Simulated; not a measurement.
# What PBE and CCSD(T) cost for LiBSiH4S

LiBSiH4S has 8 atoms, and is taken here as neutral and with spin multiplicity 1. A run at the CCSD(T)/def2-TZVPP level (190 basis functions) needed 47 s, on 2 threads of an Arm Neoverse V1. Every run below took under five minutes.

Neighbour distances include: B–S 1.75 Å, Li–S 2.18 Å, B–Si 2.04 Å, Li–Si 2.63 Å. Single points, run with an electronic-structure code. Settings: def2-TZVPP (190 functions). Hardware for each run: 2 threads of an Arm Neoverse V1.

| Method | Energy (hartree) | Correlation energy (hartree) | HOMO–LUMO gap (eV) | Wall time | Notes |
| --- | --- | --- | --- | --- | --- |
| PBE-D4 | −722.15836 | – | – | 2.8 s |  |
| r²SCAN-D4 | −722.47049 | – | – | 6.5 s |  |
| B3LYP-D4 | −722.61217 | – | – | 3.4 s |  |
| PBE0-D4 | −722.23219 | – | 4.93 | 3.6 s |  |
| ωB97M-V | −722.47077 | – | – | 13 s |  |
| CCSD(T) | −721.53612 | −0.52432 | – | 47 s | 11 frozen orbitals |

At the same numerical settings on the same kind of machine, r²SCAN-D4 took about 2.4 times as long as PBE-D4, ωB97M-V about 4.7 times and CCSD(T) about 17 times.

Neighbour distances at the start include: B–S 1.76 Å, Li–S 2.21 Å, B–Si 2.05 Å, Li–Si 2.64 Å. Geometry optimisation, run with an electronic-structure code. Settings: def2-TZVP. MP2 took 83 s on 1 thread of an Arm Neoverse V1. Result: energy −721.44490 hartree, correlation energy −0.43443 hartree.

The CCSD(T)/def2-TZVPP run was launched with `dft run in.yaml --threads 2 --pin off --events-out ev --progress --plain --max-ram 4352MiB`.

Each time is the wall time of a single run on a shared host, where other jobs can slow it. The program was a development build of December 2026, and later builds may differ in speed. Unless noted, its times include a search for a lower state from other starts. Results belong to these settings; their convergence is not shown here.
